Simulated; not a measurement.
# How long does r²SCAN take for CH7AlSi2?

CH7AlSi2 has 11 atoms, and is taken here as neutral and with spin multiplicity 1. A run at the r²SCAN-D4/def2-SVP level (103 basis functions) needed 1.4 s, on 2 threads of an Intel Xeon 6975P-C (Granite Rapids).

Neighbour distances include: Si–Si 2.41 Å, Al–Si 2.51 to 2.75 Å, Si–C 1.87 Å, Al–C 2.08 Å. Single points, run with an electronic-structure code. Hardware for each run: 2 threads of an Intel Xeon 6975P-C (Granite Rapids).

| Method | Basis | Energy (hartree) | HOMO–LUMO gap (eV) | Wall time | Notes |
| --- | --- | --- | --- | --- | --- |
| r²SCAN-D4 | def2-SVP (103 functions) | −863.25522 | 2.73 | 1.4 s | no search from other starts |
| HF | STO-3G (39 functions) | −851.60005 | – | 0.14 s |  |

No ratio is drawn from the two times, since the runs differ in settings.

The r²SCAN-D4/def2-SVP run was launched with `dft run input.yaml --threads 2 --pin off --max-ram 4350MiB --events-out events.jsonl --progress --plain --runs-dir runs`.

Each time is the wall time of a single run on a shared host, where other jobs can slow it. The program was a development build of December 2026, and later builds may differ in speed. Unless noted, its times include a search for a lower state from other starts. Results belong to these settings; their convergence is not shown here.
